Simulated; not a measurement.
# BSi2H2F at 2 levels of theory: results, times and hardware

BSi2H2F has 6 atoms, and is taken here with a charge of +1 and with spin multiplicity 2. A run at the r²SCAN-D4/def2-SVP level (74 basis functions) took 2.4 s, on 1 thread of an Intel Xeon 6975P-C (Granite Rapids). Every run below took under ten seconds.

Neighbour distances: Si–F 1.62 Å, B–Si 1.83 to 1.90 Å, Si–H 1.47 Å, B–H 1.17 Å. Single points, computed with an electronic-structure code. Settings: unrestricted. Each one ran with 1 thread of an Intel Xeon 6975P-C (Granite Rapids).
- r²SCAN-D4 (def2-SVP, 74 functions; no search from other starts): 2.4 s; energy −704.09820 hartree
- HF (STO-3G, 30 functions): 0.74 s; energy −694.46641 hartree

No ratio is drawn from the two times, since the runs differ in settings. ⟨S²⟩ of the unrestricted determinant reaches 1.38, against 0.75 for a pure spin state.

The r²SCAN-D4/def2-SVP run was launched with `dft run input.yaml --threads 1 --pin off --max-ram 2610MiB --events-out events.jsonl --progress --plain --runs-dir runs`.

Each time is the wall time of a single run on a host shared with other jobs, which makes it rough. The program was a development build of December 2026, and later builds may differ in speed. Unless noted, its times include a search for a lower state from other starts. The results hold for the settings shown, and need not be converged.
